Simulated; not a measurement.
# The cost of calculations on Au4Cu

Au4Cu has 5 atoms, and is taken here with a charge of −1 and with spin multiplicity 1. A run at the RPA@PBE/def2-TZVPD level (220 basis functions) finished in 15 s, on 4 threads of an Arm Neoverse V1, building on an earlier run. Every run below took under a minute.

Neighbour distances: Au–Au 2.59 to 2.74 Å, Au–Cu 2.42 Å. Single points, run with an electronic-structure code. Settings: def2-TZVPD (220 functions); no search from other starts; core potential; started from an earlier run. Each run used 4 threads of an Arm Neoverse V1.

| Method | Energy (hartree) | Correlation energy (hartree) | HOMO–LUMO gap (eV) | Wall time | Notes |
| --- | --- | --- | --- | --- | --- |
| PBE-D4 | −2183.64862 | – | 1.73 | 5.5 s | also forces |
| r²SCAN-D4 | −2183.92795 | – | 1.97 | 11 s |  |
| B3LYP-D4 | −2183.96222 | – | 2.63 | 9.5 s |  |
| HSE06-D4 | −2183.42932 | – | 2.26 | 8.0 s |  |
| PBE0-D4 | −2183.43253 | – | 2.94 | 10 s |  |
| MP2 | −2180.50724 | −2.27055 | – | 7.5 s | 9 frozen orbitals |
| RPA@PBE | −2180.90324 | −2.80892 | – | 15 s | 9 frozen orbitals |

No ratio to PBE-D4 is drawn for the higher levels, since the runs differ in settings.

The RPA@PBE run was launched with `dft run in.yaml --threads 4 --pin off --events-out ev --progress --plain --max-ram 4787MiB`.

Each time is the wall time of a single run on a host shared with other jobs, which makes it rough. The program was a development build of December 2026, and later builds may differ in speed. Results belong to these settings; their convergence is not shown here.
